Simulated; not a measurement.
# What PBE and HSE06 cost for Mo17InHS36

The system is a supercell of composition Mo17InHS36. A run at the HSE06 level (55 atoms, 1×1×1 shifted k mesh) finished in 90 s, on one NVIDIA H100 GPU and 2 threads of an AMD EPYC 7R13 (Zen 3), building on an earlier run.

Cell: 55 atoms, edges of 9.367, 9.367 and 12.083 Å, angles of 90°, 90° and 120°, 16.69 Å³ per atom. Single points with forces, computed with an electronic-structure code. Settings: a 1×1×1 shifted k mesh; spin-polarised; total moment held. Hardware for each run: one NVIDIA H100 GPU and 2 threads of an AMD EPYC 7R13 (Zen 3).

| Method | Basis | Gap (eV) | Largest force (eV/Å) | Net moment (μB) | Wall time | Notes |
| --- | --- | --- | --- | --- | --- | --- |
| LDA | PAW (an earlier set), 420 eV | none | 0.461 | 2.00 | 11 s |  |
| PBE | PAW (an earlier set), 550 eV | 0.10 | 0.031 | 2.00 | 7.6 s |  |
| r²SCAN | PAW (an earlier set), 500 eV | 0.32 | 0.381 | 2.00 | 12 s |  |
| HSE06 | PAW (an earlier set), 420 eV | – | 0.639 | – | 90 s | started from an earlier run; also populations, field gradients and analysis of states |

No ratio to PBE is drawn for r²SCAN or HSE06, since the runs differ in settings. At one k point in this cell, the results of HSE06 may be off.

Times are wall-clock times, each measured once on a shared host, where other jobs can slow it. Other jobs may have used the GPU too. The times of the program are those of a development build of December 2026. With spin, its times can include a search for a lower state. Gaps lie between the cell's highest filled and lowest empty level on the k mesh. The 1×1×1 mesh is coarse, and a denser one would cost more. Results belong to these settings; their convergence is not shown here.
